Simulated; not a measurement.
# SnSi2H8O2 at 4 levels of theory: results, times and hardware

SnSi2H8O2 (SMILES [SiH3]O[SiH2][O][SnH3]) has 13 atoms, and is taken here as neutral and with spin multiplicity 1. A run at the CCSD(T)/def2-SVP level (130 basis functions) finished in 33 s, on 2 threads of an Arm Neoverse V2. Every run below took under a minute.

Neighbour distances: Sn–O 2.00 Å, Si–O 1.64 to 1.67 Å, Sn–H 1.71 Å, Si–H 1.49 to 1.50 Å. Single points, run with an electronic-structure code. Settings: core potential. Each run used 2 threads of an Arm Neoverse V2.

| Method | Basis | Energy (hartree) | Correlation energy (hartree) | HOMO–LUMO gap (eV) | Dipole (D) | Wall time | Notes |
| --- | --- | --- | --- | --- | --- | --- | --- |
| PBE0 | def2-SVPD (190 functions) | −947.94379 | – | 7.46 | 1.65 | 9.3 s | also forces |
| MP2 | def2-TZVPP (308 functions) | −946.89055 | −1.05289 | – | – | 13 s | 16 frozen orbitals |
| CCSD(T) | def2-SVP (130 functions) | −946.17438 | −0.76026 | – | – | 33 s | 16 frozen orbitals |

No ratio to PBE0/def2-SVPD is drawn for MP2/def2-TZVPP or CCSD(T)/def2-SVP, since the runs differ in settings.

Another geometry was used too. Neighbour distances: Sn–O 1.95 Å, Si–O 1.60 to 1.62 Å, Sn–H 1.66 to 1.67 Å, Si–H 1.45 to 1.48 Å. Single point, run with an electronic-structure code. Settings: def2-SVP (130 functions); no search from other starts; core potential. r²SCAN-D4 took 2.3 s on 2 threads of an Arm Neoverse V2. Result: energy −948.27838 hartree, HOMO–LUMO gap 5.98 eV.

The CCSD(T)/def2-SVP run was launched with `dft run input.yaml --threads 2 --pin off --max-ram 6090MiB --events-out events.jsonl --progress --plain --runs-dir runs`.

Times are wall-clock times, each measured once on a shared host, where other jobs can slow it. The program was a development build of December 2026, and later builds may differ in speed. Unless noted, its times include a search for a lower state from other starts. Results belong to these settings; their convergence is not shown here.
